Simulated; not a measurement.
# Timings for CH7LiN2Si: HF and r²SCAN

CH7LiN2Si has 12 atoms, and is taken here as neutral and with spin multiplicity 1. A run at the r²SCAN-D4/def2-SVP level (104 basis functions) finished in 2.3 s, on 2 threads of an Arm Neoverse V1. Every run below took under ten seconds.

Neighbour distances include: Si–N 1.73 Å, C–N 1.41 to 1.50 Å, Li–N 1.76 to 2.31 Å, Li–C 2.36 Å. Single points, run with an electronic-structure code. Each run used 2 threads of an Arm Neoverse V1.

| Method | Basis | Energy (hartree) | Wall time | Notes |
| --- | --- | --- | --- | --- |
| r²SCAN-D4 | def2-SVP (104 functions) | −448.51014 | 2.3 s | no search from other starts |
| HF | STO-3G (36 functions) | −441.91116 | 0.16 s |  |

No ratio is drawn from the two times, since the runs differ in settings.

The r²SCAN-D4/def2-SVP run was launched with `dft run input.yaml --threads 2 --pin off --max-ram 4350MiB --events-out events.jsonl --progress --plain --runs-dir runs`.

Times are wall-clock times, each measured once on a host shared with other jobs, which makes it rough. The times of the program are those of a development build of December 2026. Unless noted, its times include a search for a lower state from other starts. The results hold for the settings shown, and need not be converged.
